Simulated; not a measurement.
# What PBE and RPA@PBE cost for Fe2S

Fe2S has 3 atoms, and is taken here with a charge of +1 and with spin multiplicity 4, which need not be its ground state. A run at the RPA@PBE/def2-TZVP level (127 basis functions) took 4.0 s, on 4 threads of an Arm Neoverse V2, building on an earlier run.

Neighbour distances: Fe–Fe 2.38 Å, Fe–S 2.08 to 2.14 Å. Single points, run with an electronic-structure code. Settings: unrestricted. Hardware for each run: 4 threads of an Arm Neoverse V2.

| Method | Basis | Energy (hartree) | Correlation energy (hartree) | Wall time | Notes |
| --- | --- | --- | --- | --- | --- |
| PBE-D4 | def2-TZVP (127 functions) | −2924.75994 | – | 94 s | started from an earlier run |
| revPBE-D4 | def2-TZVP (127 functions) | −2925.13419 | – | 6.0 s | no search from other starts; started from an earlier run |
| B97M-V | def2-TZVP (127 functions) | −2924.69409 | – | 90 s | no search from other starts; started from an earlier run |
| r²SCAN-D4 | def2-TZVP (127 functions) | −2925.31617 | – | 40 s | no search from other starts; started from an earlier run |
| HF | 6-31G (67 functions) | −2921.59665 | – | 5.5 s | no search from other starts |
| B3LYP-D4 | 6-31G (67 functions) | −2925.01214 | – | 8.0 s | no search from other starts |
| CAM-B3LYP-D4 | def2-TZVP (127 functions) | −2925.49700 | – | 60 s | no search from other starts; started from an earlier run |
| ωB97X-V | def2-TZVP (127 functions) | −2924.97904 | – | 2.2 min | no search from other starts; started from an earlier run |
| B2PLYP | def2-TZVP (127 functions) | −2924.80169 | – | 52 s | 15 frozen orbitals; no search from other starts; started from an earlier run |
| RPA@PBE | def2-TZVP (127 functions) | −2923.59048 | −1.90100 | 4.0 s | 15 frozen orbitals; no search from other starts; started from an earlier run |

At the same numerical settings on the same kind of machine, B3LYP-D4/6-31G took about 1.5 times as long as HF/6-31G. No ratio to HF/6-31G is drawn for the other higher levels, since the runs differ in settings. ⟨S²⟩ of the unrestricted determinant reaches 6.50, against 3.75 for a pure spin state.

The RPA@PBE/def2-TZVP run was launched with `dft run in.yaml --threads 4 --pin off --events-out ev --progress --plain --max-ram 3916MiB`.

Times are wall-clock times, each measured once on a shared host, where other jobs can slow it. The times of the program are those of a development build of December 2026. Unless noted, its times include a search for a lower state from other starts. Results belong to these settings; their convergence is not shown here.
